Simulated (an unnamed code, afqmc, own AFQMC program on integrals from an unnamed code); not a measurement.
# MgGeH3: results and run times by method

MgGeH3 has 5 atoms, and is taken here with a charge of +1 and with spin multiplicity 1. A run at the CCSDT(Q)/cc-pVDZ level (60 basis functions) took 4.8 s in the unnamed code, on 1 thread of an AMD EPYC 7B13 (Zen 3).

Neighbour distances: Mg–Ge 2.66 Å, Ge–H 1.55 Å. Single points, run with the unnamed code.

| Method | Basis | Energy (hartree) | Correlation energy (hartree) | HOMO–LUMO gap (eV) | Wall time | Hardware | Notes |
| --- | --- | --- | --- | --- | --- | --- | --- |
| BLYP | cc-pVDZ (60 functions) | −2278.62571 | – | – | 1.1 s | 1 thread, AMD EPYC 7B13 (Zen 3) |  |
| PBE | cc-pVDZ (60 functions) | −2278.12264 | – | 2.80 | 1.1 s | 1 thread, AMD EPYC 7B13 (Zen 3) |  |
| r²SCAN | cc-pVDZ (60 functions) | −2278.52597 | – | – | 2.2 s | 1 thread, AMD EPYC 7B13 (Zen 3) |  |
| HF | cc-pVDZ (60 functions) | −2276.43083 | – | 8.51 | 0.63 s | 1 thread, AMD EPYC 7B13 (Zen 3) |  |
| B3LYP | cc-pVDZ (60 functions) | −2278.63928 | – | – | 1.4 s | 1 thread, AMD EPYC 7B13 (Zen 3) |  |
| PBE0 | cc-pVDZ (60 functions) | −2278.19929 | – | 4.28 | 1.4 s | 1 thread, AMD EPYC 7B13 (Zen 3) |  |
| ωB97M-V | cc-pVDZ (60 functions) | −2278.42841 | – | 7.72 | 5.5 s | 1 thread, AMD EPYC 7B13 (Zen 3) |  |
| B2PLYP | cc-pVDZ (60 functions) | −2278.03040 | – | – | 2.1 s | 1 thread, AMD EPYC 7B13 (Zen 3) | 19 frozen orbitals |
| MP2 | def2-SVP (65 functions) | −2276.42658 | −0.29970 | – | 1.2 s | 1 thread, AMD EPYC 7B13 (Zen 3) | no frozen orbitals; also forces |
| RPA@PBE | cc-pVDZ (60 functions) | −2276.66126 | −0.25648 | – | 1.8 s | 1 thread, AMD EPYC 7B13 (Zen 3) | 19 frozen orbitals |
| CCSD(T) | cc-pVDZ (60 functions) | −2276.58154 | −0.15071 | – | 1.0 s | 1 thread, AMD EPYC 7B13 (Zen 3) | 19 frozen orbitals |
| CCSD(T) | def2-TZVPP (122 functions) | −2276.63873 | −0.17453 | – | 3.5 s | 1 thread, Arm Neoverse V1 | 19 frozen orbitals |
| BCCD(T) | cc-pVDZ (60 functions) | −2276.58156 | −0.15072 | – | 1.1 s | 1 thread, AMD EPYC 7B13 (Zen 3) | 19 frozen orbitals |
| CCSDT(Q) | cc-pVDZ (60 functions) | −2276.58250 | −0.15166 | – | 4.8 s | 1 thread, AMD EPYC 7B13 (Zen 3) | 19 frozen orbitals |

On like hardware and at like settings, RPA@PBE/cc-pVDZ took about 1.7 times as long as PBE/cc-pVDZ, CCSD(T)/cc-pVDZ about as long and CCSDT(Q)/cc-pVDZ about 4.5 times. No ratio to PBE/cc-pVDZ is drawn for MP2/def2-SVP or CCSD(T)/def2-TZVPP, since the runs differ in hardware or settings. CCSDT(Q)/cc-pVDZ lies 0.96 millihartree below CCSD(T)/cc-pVDZ.

The geometry is the same as above. Single point, run with afqmc (an in-house AFQMC program). Settings: cc-pVDZ (60 functions); 8 correlated electrons; integrals made beforehand. AFQMC/CISD (phaseless, with the CISD trial state; statistical error 0.32 millihartree) result: energy −2276.58286 hartree.

The CCSDT(Q)/cc-pVDZ run was launched with `dft run in.yaml --threads 1 --pin off --events-out ev --progress --plain --max-ram 2393MiB`.

Each time is the wall time of a single run on a shared host, where other jobs can slow it. The unnamed code was a development build of December 2026, and later builds may differ in speed. Unless noted, its times include a search for a lower state from other starts. The results hold for the settings shown, and need not be converged.
